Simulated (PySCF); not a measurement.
# How long does PBE0 take for C4H3F3O2?

C4H3F3O2 (SMILES COC(=O)C(F)=C(F)F) has 12 atoms, and is taken here as neutral and with spin multiplicity 1. An NMR calculation at the PBE0/pcSseg-2 level (366 basis functions) took 72 s in PySCF, on 1 thread of an Arm Neoverse V2.

Neighbour distances: C–F 1.29 to 1.33 Å, C–O 1.20 to 1.43 Å, C–C 1.33 to 1.47 Å, C–H 1.09 Å. NMR calculations, run with PySCF 2.14.0 (with in-house routines). Settings: pcSseg-2 (366 functions); density fitting. Each one ran with 1 thread of an Arm Neoverse V2.

| Method | Mean C shielding (ppm) | Mean H shielding (ppm) | HOMO–LUMO gap (eV) | Wall time | Notes |
| --- | --- | --- | --- | --- | --- |
| KT3 | 57.7 | 27.84 | 4.38 | 82 s |  |
| B97-2 | 54.7 | 27.86 | 6.21 | 68 s |  |
| PBE0 | 53.5 | 27.75 | 6.53 | 72 s | also field gradients |
| ωB97X-D | 52.6 | 27.85 | 10.19 | 91 s |  |

On like hardware and at like settings, ωB97X-D took about 1.1 times as long as KT3. No ratio to KT3 is drawn for PBE0, since the runs differ in settings.

Each time is the wall time of a single run on a host shared with other jobs, which makes it rough. The results hold for the settings shown, and need not be converged.
